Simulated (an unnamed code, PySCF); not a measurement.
# C5H3Cl: results and run times by method

C5H3Cl (SMILES C#CC(Cl)C#C) has 9 atoms, and is taken here as neutral and with spin multiplicity 1. A run at the CCSD(T)/def2-SVP level (103 basis functions) needed 9.9 s in the unnamed code, on 2 threads of an Intel Xeon at 2.7 GHz.

Neighbour distances: C–Cl 1.85 Å, C–C 1.21 to 1.45 Å, C–H 1.07 to 1.10 Å. Single points, computed with the unnamed code. Each one ran with 2 threads of an Intel Xeon at 2.7 GHz.

| Method | Basis | Energy (hartree) | Correlation energy (hartree) | Wall time | Notes |
| --- | --- | --- | --- | --- | --- |
| MP2 | def2-TZVPP (239 functions) | −651.46941 | −0.95421 | 8.4 s | 10 frozen orbitals |
| CCSD(T) | def2-SVP (103 functions) | −650.98207 | −0.84043 | 9.9 s | 10 frozen orbitals |

No ratio is drawn from the two times, since the runs differ in settings.

Another geometry was used too. Neighbour distances: C–Cl 1.83 Å, C–C 1.20 to 1.45 Å, C–H 1.05 to 1.10 Å. TDDFT calculation with polarisability, computed with PySCF 2.14.0 (with in-house routines). Settings: def2-SVPD (151 functions); density fitting; PBE0 (6 singlets and 2 triplets). Result: lowest singlet excitation 5.54 eV, HOMO–LUMO gap 6.94 eV.

Neighbour distances: C–Cl 1.83 Å, C–C 1.20 to 1.45 Å, C–H 1.05 to 1.10 Å. Single point, computed with the unnamed code. Settings: def2-SVP (103 functions); no search from other starts. r²SCAN-D4 took 1.5 s on 2 threads of an Intel Xeon at 2.7 GHz. Result: energy −651.93457 hartree.

The CCSD(T)/def2-SVP run was launched with `dft run input.yaml --threads 2 --pin off --max-ram 4350MiB --events-out events.jsonl --progress --plain --runs-dir runs`.

Each time is the wall time of a single run on a host shared with other jobs, which makes it rough. The times of the unnamed code are those of a development build of December 2026. Unless noted, its times include a search for a lower state from other starts. Results belong to these settings; their convergence is not shown here.
